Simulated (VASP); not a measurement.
# Timings for BaFeO3: PBEsol and r²SCAN

The system is a periodic cell of composition BaFeO3. A run at the r²SCAN+U level (5 atoms, 5×4×5 shifted k mesh) finished in 8.7 min in VASP, with 1 MPI rank on an Intel Xeon.

Cell: 5 atoms, space group P1, edges of 4.036, 4.169 and 4.097 Å, angles of 86.4°, 89.2° and 89°, 13.76 Å³ per atom. Single points with forces, stress and populations, run with VASP 6.6.1. Settings: a 5×4×5 shifted k mesh; spin-polarised. Hardware for each run: 1 MPI rank on an Intel Xeon.

| Method | Basis | Gap (eV) | Pressure (GPa) | Largest force (eV/Å) | Net moment (μB) | Wall time | Notes |
| --- | --- | --- | --- | --- | --- | --- | --- |
| PBEsol+U | PAW (Ba_sv, Fe, O), 600 eV | none | −11.3 | 0.760 | 4.40 | 3.4 min | U = 2.89 eV on Fe |
| r²SCAN+U | PAW (Ba_sv, Fe, O), 660 eV | none | −8.6 | 0.815 | 4.36 | 8.7 min | U = 2.89 eV on Fe |

No cost ratio is given, since the runs differ in settings. The forces show that the atoms are well away from equilibrium. The time of r²SCAN+U includes a first step with PBE, which took 3.1 min.

Each step of the r²SCAN+U run was launched with `mpirun -np 1 vasp_std > vasp.out`.

Each time is the wall time of a single run on a host shared with other jobs, which makes it rough. Results belong to these settings; their convergence is not shown here.
